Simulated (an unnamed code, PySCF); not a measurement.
# C5H13P at 3 levels of theory: results, times and hardware

C5H13P (SMILES CCPC(C)C) has 19 atoms, and is taken here as neutral and with spin multiplicity 1.

Neighbour distances: C–P 1.87 to 1.88 Å, C–C 1.52 to 1.53 Å, P–H 1.40 Å, C–H 1.09 to 1.10 Å. Single points, computed with the unnamed code. Each run used 4 threads of an Arm Neoverse V2.

| Method | Basis | Energy (hartree) | Wall time | Notes |
| --- | --- | --- | --- | --- |
| r²SCAN-D4 | def2-SVP (153 functions) | −539.30364 | 1.7 s | no search from other starts |
| HF | STO-3G (47 functions) | −531.54234 | 0.16 s |  |

No cost ratio is given, since the runs differ in settings.

Another geometry was used too. Neighbour distances: C–P 1.86 to 1.88 Å, C–C 1.52 to 1.53 Å, P–H 1.41 Å, C–H 1.09 to 1.10 Å. NMR calculation with field gradients, run with PySCF 2.14.0 (with in-house routines). Settings: pcSseg-1 (174 functions); density fitting; PBE0. Result: mean C shielding 163.8 ppm, mean H shielding 30.27 ppm, HOMO–LUMO gap 7.62 eV.

The r²SCAN-D4/def2-SVP run was launched with `dft run input.yaml --threads 4 --pin off --max-ram 7830MiB --events-out events.jsonl --progress --plain --runs-dir runs`.

Each time is the wall time of a single run on a shared host, where other jobs can slow it. The times of the unnamed code are those of a development build of December 2026. Unless noted, its times include a search for a lower state from other starts. Results belong to these settings; their convergence is not shown here.
